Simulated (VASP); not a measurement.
# What PBE and r²SCAN cost for Ac

The system is a crystal of composition Ac. A run at the r²SCAN level (4 atoms, 12×12×4 k mesh) took 34 min in VASP, with 1 MPI rank on an AMD EPYC (Zen 5).

Cell: 4 atoms, space group P6_3/mmc, edges of 4.031, 4.031 and 13.043 Å, angles of 90°, 90° and 120°, 45.87 Å³ per atom. Single points with forces and stress, run with VASP 6.6.1. Settings: a 12×12×4 k mesh; no spin polarisation.

| Method | Basis | Gap (eV) | Pressure (GPa) | Wall time | Hardware | Notes |
| --- | --- | --- | --- | --- | --- | --- |
| PBE | PAW (Ac), 500 eV | none | −0.2 | 4.2 min | 1 MPI rank, Intel Xeon |  |
| r²SCAN | PAW (Ac), 800 eV | none | 0.1 | 34 min | 1 MPI rank, AMD EPYC (Zen 5) | also fields on a grid |

No cost ratio is given, since the runs differ in hardware and settings. The time of r²SCAN includes a first step with PBE, which took 9.8 min.

Each step of the r²SCAN run was launched with `mpirun -np 1 vasp_std > vasp.out`.

Times are wall-clock times, each measured once on a host shared with other jobs, which makes it rough. The results hold for the settings shown, and need not be converged.
